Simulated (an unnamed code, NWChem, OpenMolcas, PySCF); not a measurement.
# SiHClF2 at 10 levels of theory: results, times and hardware

SiHClF2 has 5 atoms, and is taken here with a charge of +1 and with spin multiplicity 2. A run at the MP2/def2-TZVP level (142 basis functions) finished in the unnamed code, on 1 thread of an Arm Neoverse V1.

Neighbour distances: Si–Cl 2.02 Å, Si–F 1.58 Å, Si–H 1.46 Å. Single points, computed with PySCF 2.14.0. Settings: 6-311+G** (110 functions); unrestricted. Each one ran with 1 thread of an Arm Neoverse V1.

| Method | Energy (hartree) | Wall time | Notes |
| --- | --- | --- | --- |
| PBE | −949.24879 | 86 s |  |
| revPBE | −949.55656 | 74 s |  |
| TPSS | −949.82575 | 1.9 min |  |
| r²SCAN | −949.63130 | 1.8 min |  |
| B3LYP | −949.79984 | 46 s |  |
| M06-2X | −949.65743 | 2.0 min |  |
| PBE0 | −949.29749 | 48 s |  |
| B2PLYP | −949.36346 | 53 s | 12 frozen orbitals |

On like hardware and at like settings, r²SCAN took about 1.2 times as long as PBE, PBE0 about 0.56 times and B2PLYP about 0.61 times. A ratio under one can come from fewer iterations or a quieter host.

The geometry is the same as above. Single points, run with NWChem 7.3.0. Settings: unrestricted.

| Method | Basis | Energy (hartree) | Correlation energy (hartree) | Hardware | Notes |
| --- | --- | --- | --- | --- | --- |
| r²SCAN | pcseg-2 (142 functions) | −949.69823 | – | 1 thread, AMD EPYC 9R45 (Zen 5) |  |
| HF | 6-311+G** (110 functions) | −947.70438 | – | 1 thread, Intel Xeon 6975P-C (Granite Rapids) |  |
| B3LYP | 6-311+G** (110 functions) | −949.79984 | – | 1 thread, Intel Xeon 6975P-C (Granite Rapids) |  |
| MP2 | 6-311+G** (110 functions) | −948.32298 | −0.61860 | 1 thread, Intel Xeon 6975P-C (Granite Rapids) | 12 frozen orbitals |

No ratio to r²SCAN/pcseg-2 is drawn for B3LYP/6-311+G** or MP2/6-311+G**, since the runs differ in hardware and settings.

The geometry is the same as above. Single points, run with OpenMolcas 26.06. Settings: 6-311+G** (110 functions); unrestricted. Each one ran with 1 thread of an Intel Xeon Platinum 8259CL (Cascade Lake).

| Method | Energy (hartree) |
| --- | --- |
| PBE | −949.24033 |
| r²SCAN | −949.63135 |
| HF | −947.70438 |
| B3LYP | −949.79984 |

Another geometry was used too. Neighbour distances: Si–Cl 2.33 Å, Si–F 1.57 Å, Si–H 1.46 Å. Single points, run with the unnamed code. Settings: def2-TZVP (142 functions); unrestricted. Each run used 1 thread of an Arm Neoverse V1.

| Method | Energy (hartree) | Correlation energy (hartree) | Notes |
| --- | --- | --- | --- |
| PBE | −949.31021 | – |  |
| HF | −947.79652 | – |  |
| B3LYP | −949.87038 | – |  |
| MP2 | −948.55014 | −0.75361 | 12 frozen orbitals |

No ratio to PBE is drawn for B3LYP or MP2, because of searches for a lower state.

The MP2/def2-TZVP run was launched with `dft run job.yaml --threads 1 --pin off --max-ram 3480MiB --events-out events.jsonl --progress --plain --runs-dir runs`.

Times are wall-clock times, each measured once on a shared host, where other jobs can slow it. The unnamed code was a development build of December 2026. The results hold for the settings shown, and need not be converged.
